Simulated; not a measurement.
# CHCl2Si2 at 2 levels of theory: results, times and hardware

CHCl2Si2 (SMILES Cl[Si]#C[SiH]Cl) has 6 atoms, and is taken here as neutral and with spin multiplicity 2. A run at the r²SCAN-D4/def2-SVP level (91 basis functions) finished in 4.8 s, on 2 threads of an Arm Neoverse V2. Every run below took under ten seconds.

Neighbour distances: Si–Cl 2.04 to 2.06 Å, Si–C 1.75 to 1.78 Å, Si–H 1.45 Å. Single points, computed with an electronic-structure code. Settings: unrestricted. Hardware for each run: 2 threads of an Arm Neoverse V2.

| Method | Basis | Energy (hartree) | Wall time | Notes |
| --- | --- | --- | --- | --- |
| r²SCAN-D4 | def2-SVP (91 functions) | −1537.42243 | 4.8 s | no search from other starts |
| HF | STO-3G (42 functions) | −1518.29217 | 1.3 s |  |

No ratio is drawn from the two times, since the runs differ in settings. ⟨S²⟩ of the unrestricted determinant reaches 1.50, against 0.75 for a pure spin state.

The r²SCAN-D4/def2-SVP run was launched with `dft run input.yaml --threads 2 --pin off --max-ram 4350MiB --events-out events.jsonl --progress --plain --runs-dir runs`.

Times are wall-clock times, each measured once on a shared host, where other jobs can slow it. The times of the program are those of a development build of December 2026. Unless noted, its times include a search for a lower state from other starts. Results belong to these settings; their convergence is not shown here.
